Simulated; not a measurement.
# What PBE and CCSD(T) cost for CH2NSi

CH2NSi has 5 atoms, and is taken here as neutral and with spin multiplicity 2. A run at the CCSD(T)/def2-TZVPP level (132 basis functions) took 23 s, on 2 threads of an AMD EPYC 7B13 (Zen 3). Every run below took under a minute.

Neighbour distances: Si–N 1.65 Å, Si–C 2.15 Å, C–N 1.36 Å, C–H 1.09 Å. Single points, computed with an electronic-structure code. Settings: def2-TZVPP (132 functions); unrestricted. Each one ran with 2 threads of an AMD EPYC 7B13 (Zen 3).

| Method | Energy (hartree) | Correlation energy (hartree) | Wall time | Notes |
| --- | --- | --- | --- | --- |
| PBE-D4 | −383.24393 | – | 1.5 s |  |
| r²SCAN-D4 | −383.41781 | – | 3.6 s |  |
| B3LYP-D4 | −383.52510 | – | 2.1 s |  |
| PBE0-D4 | −383.26556 | – | 1.9 s |  |
| ωB97M-V | −383.44505 | – | 6.0 s |  |
| CCSD(T) | −382.85591 | −0.50161 | 23 s | 7 frozen orbitals |

No ratio to PBE-D4 is drawn for the higher levels, because of different settings or searches for a lower state.

The CCSD(T) run was launched with `dft run in.yaml --threads 2 --pin off --events-out ev --progress --plain --max-ram 4352MiB`.

Times are wall-clock times, each measured once on a host shared with other jobs, which makes it rough. The program was a development build of December 2026, and later builds may differ in speed. Unless noted, its times include a search for a lower state from other starts. Results belong to these settings; their convergence is not shown here.
